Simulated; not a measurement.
# The cost of calculations on ZrH3O3Br

ZrH3O3Br has 8 atoms, and is taken here as neutral and with spin multiplicity 1. A geometry optimisation at the PBE0-D4/def2-TZVP level (199 basis functions) took 50 s, on 4 threads of an Intel Xeon Platinum 8488C (Sapphire Rapids).

Neighbour distances: Zr–Br 2.49 Å, Zr–O 1.87 Å, Zr–H 2.57 Å, O–H 0.96 to 0.97 Å. Single points, computed with an electronic-structure code. Each one ran with 2 threads of an Arm Neoverse V2.

| Method | Basis | Energy (hartree) | HOMO–LUMO gap (eV) | Wall time | Notes |
| --- | --- | --- | --- | --- | --- |
| r²SCAN-D4 | def2-SVP (120 functions) | −2848.36861 | 5.88 | 3.3 s | no search from other starts; core potential |
| HF | STO-3G (63 functions) | −6271.49773 | – | 0.60 s |  |

No ratio is drawn from the two times, since the runs differ in settings.

Neighbour distances at the start: Zr–Br 2.49 Å, Zr–O 1.87 Å, Zr–H 2.56 Å, O–H 0.96 to 0.97 Å. Geometry optimisation, computed with an electronic-structure code. Settings: def2-TZVP (199 functions); core potential. PBE0-D4 took 50 s on 4 threads of an Intel Xeon Platinum 8488C (Sapphire Rapids). Result: energy −2848.52949 hartree, dipole 3.99 D.

The PBE0-D4/def2-TZVP run was launched with `dft run in.yaml --threads 4 --pin off --events-out ev --progress --plain --max-ram 10444MiB`.

Each time is the wall time of a single run on a shared host, where other jobs can slow it. The program was a development build of December 2026, and later builds may differ in speed. Unless noted, its times include a search for a lower state from other starts. Results belong to these settings; their convergence is not shown here.
